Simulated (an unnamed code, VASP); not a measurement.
# SiTe2: results and run times by method

The system is a crystal of composition SiTe2. A run at the r²SCAN level (6 atoms, 4×4×6 k mesh) took 11 s in the unnamed code, on 2 threads of an Arm Neoverse V1.

Cell: 6 atoms, space group P4_2/mnm, edges of 6.444, 6.444 and 4.057 Å, angles of 90°, 28.08 Å³ per atom. Single points with forces and stress, run with the unnamed code. Settings: a 4×4×6 k mesh; no spin polarisation. Hardware for each run: 2 threads of an Arm Neoverse V1.
- PBE (plane waves to 420 eV with PAW; also bands on a path): 7.3 s; no gap, pressure 0.6 GPa, largest force 0.010 eV/Å
- r²SCAN (plane waves to 500 eV with PAW): 11 s; no gap, pressure 0.0 GPa, largest force 0.000 eV/Å

No cost ratio is given, since the runs differ in settings.

Starting cell: 6 atoms, space group P4_2/mnm, edges of 6.340, 6.340 and 4.050 Å, angles of 90°, 27.13 Å³ per atom. Relaxation of cell and atoms, run with VASP 6.6.1. Settings: plane waves to 550 eV with PAW (Si, Te); a 4×4×6 k mesh; no spin polarisation; r²SCAN+rVV10. Result: relaxed volume 27.74 Å³/atom, no gap.

r²SCAN+rVV10 includes a first relaxation with PBE.

The r²SCAN run was launched with `dft run input.yaml --threads 2 --pin off --max-ram 3686MiB --backend cpu --events-out ev --progress --plain --runs-dir out`.

Each time is the wall time of a single run on a host shared with other jobs, which makes it rough. The unnamed code was a development build of December 2026, and later builds may differ in speed. Results belong to these settings; their convergence is not shown here.
